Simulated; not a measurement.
# UGeTe: results and run times by method

The system is a crystal of composition UGeTe. A run at the r²SCAN level (6 atoms, 4×4×6 k mesh) took 63 s, on 2 threads of an Arm Neoverse V2.

Cell: 6 atoms, space group I4/mmm, edges of 9.267 Å, angles of 154.4°, 154.4° and 36.5°, 24.73 Å³ per atom. Single points with forces, stress and fields on a grid, run with an electronic-structure code. Settings: no spin polarisation.

| Method | Basis | k mesh | Gap (eV) | Pressure (GPa) | Largest force (eV/Å) | Wall time | Hardware | Notes |
| --- | --- | --- | --- | --- | --- | --- | --- | --- |
| PBE+U | PAW, 420 eV | 5×5×7 | none | 3.6 | 0.219 | 58 s | 2 threads, Arm Neoverse V1 | U = 4 eV on U |
| r²SCAN | PAW, 500 eV | 4×4×6 | none | −2.7 | 0.799 | 63 s | 2 threads, Arm Neoverse V2 |  |

No ratio is drawn from the two times, since the runs differ in hardware and settings.

The r²SCAN run was launched with `dft run input.yaml --threads 2 --pin off --max-ram 5120MiB --backend cpu --events-out ev --progress --plain --runs-dir out`.

Each time is the wall time of a single run on a host shared with other jobs, which makes it rough. The program was a development build of December 2026, and later builds may differ in speed. Results belong to these settings; their convergence is not shown here.
